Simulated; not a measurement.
What PBE and full CI cost for CGe

CGe has 2 atoms, and is taken here with a charge of +1 and with spin multiplicity 4, which need not be its ground state. A run at the full CI/cc-pVDZ level (41 basis functions) finished in 2.6 min, on 1 thread of an Arm Neoverse V1. Every run below took under five minutes.

Neighbour distances: Ge–C 1.91 Å. The geometry need not be a minimum. Single points, computed with an electronic-structure code.

Method         Basis                   Energy (hartree)  Correlation energy (hartree)  Wall time  Hardware                   Notes
PBE            cc-pVDZ (41 functions)  −2114.20382       –                             1.6 s      1 thread, Arm Neoverse V1  unrestricted
revPBE         cc-pVDZ (41 functions)  −2114.40716       –                             1.0 s      1 thread, Arm Neoverse V1  unrestricted
r²SCAN         cc-pVDZ (41 functions)  −2114.53050       –                             2.6 s      1 thread, Arm Neoverse V1  unrestricted
HF             cc-pVDZ (41 functions)  −2112.77918       –                             1.2 s      1 thread, Arm Neoverse V1  unrestricted
B3LYP          cc-pVDZ (41 functions)  −2114.61198       –                             1.2 s      1 thread, Arm Neoverse V1  unrestricted
PBE0           cc-pVDZ (41 functions)  −2114.25492       –                             1.3 s      1 thread, Arm Neoverse V1  unrestricted
ωB97M-V        cc-pVDZ (41 functions)  −2114.44303       –                             5.5 s      1 thread, Arm Neoverse V1  unrestricted
B2PLYP         cc-pVDZ (41 functions)  −2114.11501       –                             2.1 s      1 thread, Arm Neoverse V1  15 frozen orbitals; unrestricted
RPA@PBE        cc-pVDZ (41 functions)  −2112.99816       −0.25232                      1.8 s      1 thread, Arm Neoverse V1  15 frozen orbitals; unrestricted
MRCISD+Q(5,5)  cc-pVDZ (41 functions)  −2112.92359       –                             1.7 s      1 thread, Arm Neoverse V2  frozen core; restricted open-shell
CCSD(T)        cc-pVDZ (41 functions)  −2112.92688       −0.14770                      2.6 s      1 thread, Arm Neoverse V1  15 frozen orbitals; unrestricted
CCSD(T)        cc-pVTZ (73 functions)  −2113.03011       −0.17202                      8.0 s      1 thread, Arm Neoverse V2  15 frozen orbitals; unrestricted; also forces
CCSDT          cc-pVDZ (41 functions)  −2112.92858       −0.15084                      10 s       1 thread, Arm Neoverse V2  15 frozen orbitals; restricted open-shell; also forces
CCSDT(Q)       cc-pVDZ (41 functions)  −2112.92917       −0.14998                      5.5 s      1 thread, Arm Neoverse V1  15 frozen orbitals; unrestricted
full CI        cc-pVDZ (41 functions)  −2112.92901       –                             2.6 min    1 thread, Arm Neoverse V1  15 frozen orbitals; restricted open-shell

No ratio to PBE/cc-pVDZ is drawn for the higher levels, because of different hardware or settings or searches for a lower state. CCSDT(Q)/cc-pVDZ lies 2.29 millihartree below CCSD(T)/cc-pVDZ. The T1 diagnostic reaches 0.061, so coupled cluster is less dependable here than usual.

Another geometry was used too. Neighbour distances: Ge–C 1.94 Å. Single points, computed with an electronic-structure code. Each run used 1 thread of an Arm Neoverse V2.

Method  Basis                      Energy (hartree)  Correlation energy (hartree)  Wall time  Notes
PBE     cc-pVTZ (73 functions)     −2114.27954       –                             1.4 s      unrestricted
MP2     def2-mTZVP (55 functions)  −2113.04332       −0.23199                      1.6 s      10 frozen orbitals; restricted open-shell

No ratio is drawn from the two times, since the runs differ in settings.

The full CI/cc-pVDZ run was launched with:
    dft run in.yaml --threads 1 --pin off --events-out ev --progress --plain --max-ram 2393MiB

Times are wall-clock times, each measured once on a host shared with other jobs, which makes it rough. The program was a development build of December 2026, and later builds may differ in speed. Unless noted, its times include a search for a lower state from other starts. The results hold for the settings shown, and need not be converged.
